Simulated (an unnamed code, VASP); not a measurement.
# Sb at 7 levels of theory: results, times and hardware

The system is a crystal of composition Sb. A relaxation of cell and atoms at the B3LYP level (1 atom, 5×5×5 k mesh) needed 6.1 min in VASP, with 1 MPI rank on an Intel Xeon Platinum 8488C (Sapphire Rapids).

Starting cell: 1 atom, space group Fm-3m, edges of 3.353 Å, angles of 60°, 26.67 Å³ per atom. Relaxations of cell and atoms, computed with VASP 6.6.1. Settings: no spin polarisation.

| Method | Basis | k mesh | Relaxed volume (Å³/atom) | Gap (eV) | Wall time | Hardware |
| --- | --- | --- | --- | --- | --- | --- |
| PBE | PAW (Sb), 600 eV | 10×10×10 | 27.43 | none | 25 s | 1 MPI rank, AMD EPYC 7R13 (Zen 3) |
| r²SCAN | PAW (Sb), 600 eV | 8×8×8 | 27.43 | none | 49 s | 1 MPI rank, Intel Xeon Platinum 8375C (Ice Lake) |
| HF | PAW (Sb), 600 eV | 5×5×5 | 18.21 | none | 33 min | 1 MPI rank, Intel Xeon Platinum 8488C (Sapphire Rapids) |
| B3LYP | PAW (Sb), 600 eV | 5×5×5 | 28.57 | none | 6.1 min | 1 MPI rank, Intel Xeon Platinum 8488C (Sapphire Rapids) |
| HSE06 | PAW (Sb), 500 eV | 5×5×5 | 26.18 | none | 4.3 min | 1 MPI rank, Intel Xeon Platinum 8488C (Sapphire Rapids) |
| PBE0 | PAW (Sb), 600 eV | 5×5×5 | 26.11 | none | 8.5 min | 1 MPI rank, Intel Xeon 6975P-C (Granite Rapids) |

No ratio to PBE is drawn for the higher levels, since the runs differ in hardware and settings. The times of HF, B3LYP and PBE0 include a first step with PBE, which took 2.7 s, 4.2 s and 3.9 s. The time of HSE06 includes a first relaxation with PBE, which took 4.5 s. A busy host probably lengthened the runs of B3LYP and HSE06.

The cell is the same as at the start above. Single points with forces and stress, run with the unnamed code. Settings: no spin polarisation.

| Method | Basis | k mesh | Gap (eV) | Pressure (GPa) |
| --- | --- | --- | --- | --- |
| PBE | all-electron LAPW | 6×6×6 | none | 1.8 |
| r²SCAN | PAW, 500 eV | 6×6×6 | none | 1.3 |
| r²SCANh | PAW, 500 eV | 5×5×5 | none | 0.7 |

No ratio to PBE is drawn for r²SCAN or r²SCANh, since the runs differ in hardware and settings.

Each step of the B3LYP run was launched with `mpirun -np 1 vasp_std > vasp.out`.

Each time is the wall time of a single run on a shared host, where other jobs can slow it. The 5×5×5 mesh is coarse, and a denser one would cost more. The results hold for the settings shown, and need not be converged.
